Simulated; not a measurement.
# The cost of calculations on C6Ga

C6Ga has 7 atoms, and is taken here with a charge of +1 and with spin multiplicity 1. A run at the CCSD(T)/def2-TZVPP level (234 basis functions) took 5.5 min, on 4 threads of an Arm Neoverse N1, building on an earlier run. Every run below took under ten minutes.

Neighbour distances: Ga–C 1.86 to 2.42 Å, C–C 1.26 to 1.35 Å. Single points, run with an electronic-structure code. Settings: no search from other starts; started from an earlier run. Each run used 4 threads of an Arm Neoverse N1.
- PBE-D4 (def2-TZVP, 234 functions; also forces): 4.5 s; energy −2152.41572 hartree, HOMO–LUMO gap 2.38 eV
- r²SCAN-D4 (def2-TZVP, 234 functions): 8.0 s; energy −2152.82981 hartree, HOMO–LUMO gap 2.68 eV
- HSE06-D4 (def2-TZVP, 234 functions): 6.5 s; energy −2152.42288 hartree, HOMO–LUMO gap 3.36 eV
- PBE0-D4 (def2-TZVP, 234 functions): 9.0 s; energy −2152.43444 hartree, HOMO–LUMO gap 4.13 eV
- PBE-QIDH (def2-TZVP, 234 functions; 15 frozen orbitals): 11 s; energy −2152.04277 hartree
- CCSD(T) (def2-TZVPP, 234 functions; 15 frozen orbitals): 5.5 min; energy −2151.08002 hartree, correlation energy −1.16191 hartree

No ratio to PBE-D4/def2-TZVP is drawn for the higher levels, since the runs differ in settings.

The CCSD(T)/def2-TZVPP run was launched with `dft run in.yaml --threads 4 --pin off --events-out ev --progress --plain --max-ram 4787MiB`.

Times are wall-clock times, each measured once on a host shared with other jobs, which makes it rough. The program was a development build of December 2026, and later builds may differ in speed. The results hold for the settings shown, and need not be converged.
